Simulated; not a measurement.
# C2H6OSi2: results and run times by method

C2H6OSi2 has 11 atoms, and is taken here as neutral and with spin multiplicity 1. A run at the CCSD(T)/def2-TZVPP level (261 basis functions) needed 2.4 min, on 4 threads of an Arm Neoverse V1. Every run below took under five minutes.

Neighbour distances include: Si–O 1.71 Å, Si–C 1.83 to 2.16 Å, C–O 1.40 Å, C–C 1.35 Å. Single points, run with an electronic-structure code. Each run used 4 threads of an Arm Neoverse V1.

| Method | Basis | Energy (hartree) | Correlation energy (hartree) | HOMO–LUMO gap (eV) | Dipole (D) | Wall time | Notes |
| --- | --- | --- | --- | --- | --- | --- | --- |
| BLYP-D4 | def2-TZVPP (261 functions) | −734.05084 | – | 4.25 | – | 2.4 s |  |
| revPBE-D4 | def2-TZVPP (261 functions) | −733.94459 | – | 4.26 | – | 2.2 s |  |
| B97M-V | def2-TZVPP (261 functions) | −733.91941 | – | 4.68 | – | 8.5 s |  |
| r²SCAN-D4 | def2-TZVPP (261 functions) | −733.95115 | – | 4.64 | 1.13 | 5.5 s | also forces |
| BHLYP-D4 | def2-TZVPP (261 functions) | −734.01344 | – | 8.52 | – | 3.3 s |  |
| HSE06-D4 | def2-TZVPP (261 functions) | −733.64936 | – | 5.61 | – | 3.4 s |  |
| PBE0-D4 | def2-TZVPP (261 functions) | −733.67106 | – | 6.39 | – | 3.4 s |  |
| PBE-QIDH | def2-TZVPP (261 functions) | −733.47022 | – | – | – | 6.0 s | 13 frozen orbitals |
| MP2 | def2-QZVPP (491 functions) | −732.89302 | −0.84598 | – | – | 24 s | 13 frozen orbitals |
| RPA@PBE | def2-TZVPP (261 functions) | −733.28942 | −1.33734 | – | – | 6.0 s | 13 frozen orbitals |
| CCSD(T) | def2-TZVPP (261 functions) | −732.89118 | −0.86941 | – | – | 2.4 min | 13 frozen orbitals |

On like hardware and at like settings, PBE-QIDH/def2-TZVPP took about 2.5 times as long as BLYP-D4/def2-TZVPP, RPA@PBE/def2-TZVPP about 2.5 times and CCSD(T)/def2-TZVPP about 59 times. No ratio to BLYP-D4/def2-TZVPP is drawn for r²SCAN-D4/def2-TZVPP or MP2/def2-QZVPP, since the runs differ in settings.

The CCSD(T)/def2-TZVPP run was launched with `dft run in.yaml --threads 4 --pin off --events-out ev --progress --plain --max-ram 10444MiB`.

Times are wall-clock times, each measured once on a host shared with other jobs, which makes it rough. The program was a development build of December 2026, and later builds may differ in speed. Unless noted, its times include a search for a lower state from other starts. Results belong to these settings; their convergence is not shown here.
